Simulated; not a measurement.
# Timings for C24H20Ge: PBE, PBE0 and more

C24H20Ge has 45 atoms, and is taken here with a charge of +1 and with spin multiplicity 2. A run at the PBE0-D4/def2-TZVP level (912 basis functions) took 52 s, on one NVIDIA H100 GPU and 2 threads of an AMD EPYC 7R13 (Zen 3).

Neighbour distances: Ge–C 1.96 Å, C–C 1.40 to 1.41 Å, C–H 1.10 Å. Single points, computed with an electronic-structure code. Settings: def2-TZVP (912 functions); unrestricted; no search from other starts; density fitting. Each run used one NVIDIA H100 GPU and 2 threads of an AMD EPYC 7R13 (Zen 3).
- PBE-D4 (started from an earlier run): 46 s; energy −3002.19001 hartree
- revPBE-D4 (started from an earlier run): 32 s; energy −3003.41589 hartree
- PBE0-D4: 52 s; energy −3002.30611 hartree
- r²SCANh-D4 (started from an earlier run): 1.7 min; energy −3003.06246 hartree

No ratio to PBE-D4 is drawn for PBE0-D4 or r²SCANh-D4, because of different settings or a start from an earlier run.

The PBE0-D4 run was launched with `dft run in.yaml --threads 2 --pin off --events-out ev --progress --plain --max-ram 32768MiB --backend cuda --devices 0, --max-vram 18GiB`.

Times are wall-clock times, each measured once on a host shared with other jobs, which makes it rough. Other jobs may have used the GPU too. The program was a development build of December 2026, and later builds may differ in speed. The results hold for the settings shown, and need not be converged.
